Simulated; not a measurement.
# Timings for Ti3H2: PBE, RPA@PBE and more

Ti3H2 has 5 atoms, and is taken here as neutral and with spin multiplicity 5, which need not be its ground state. A run at the RPA@PBE/def2-TZVP level (147 basis functions) finished in 8.5 s, on 4 threads of an Arm Neoverse V1, building on an earlier run. Every run below took under a minute.

Neighbour distances: Ti–Ti 2.41 to 2.61 Å, Ti–H 1.91 to 1.94 Å. Single points, computed with an electronic-structure code. Settings: unrestricted; no search from other starts. Each run used 4 threads of an Arm Neoverse V1.

| Method | Basis | Energy (hartree) | Correlation energy (hartree) | Wall time | Notes |
| --- | --- | --- | --- | --- | --- |
| BLYP-D4 | def2-TZVP (147 functions) | −2549.52571 | – | 7.5 s | started from an earlier run |
| PBE-D4 | def2-TZVP (147 functions) | −2548.77757 | – | 6.5 s | started from an earlier run |
| r²SCAN-D4 | def2-TZVP (147 functions) | −2549.30909 | – | 45 s | started from an earlier run |
| HF | STO-3G (56 functions) | −2520.08931 | – | 1.4 s |  |
| B3LYP-D4 | def2-TZVP (147 functions) | −2549.43789 | – | 18 s | started from an earlier run |
| LC-ωPBE | def2-TZVP (147 functions) | −2548.81045 | – | 28 s | started from an earlier run |
| PBE0-D4 | def2-TZVP (147 functions) | −2548.77765 | – | 19 s | started from an earlier run |
| PBE-QIDH | def2-TZVP (147 functions) | −2548.33360 | – | 53 s | 15 frozen orbitals; started from an earlier run |
| RPA@PBE | def2-TZVP (147 functions) | −2547.73277 | −1.87373 | 8.5 s | 15 frozen orbitals; started from an earlier run |

No ratio to PBE-D4/def2-TZVP is drawn for the higher levels, because of a start from an earlier run. ⟨S²⟩ of the unrestricted determinant reaches 7.96, against 6.00 for a pure spin state.

The RPA@PBE/def2-TZVP run was launched with `dft run in.yaml --threads 4 --pin off --events-out ev --progress --plain --max-ram 3916MiB`.

Each time is the wall time of a single run on a host shared with other jobs, which makes it rough. The times of the program are those of a development build of December 2026. Results belong to these settings; their convergence is not shown here.
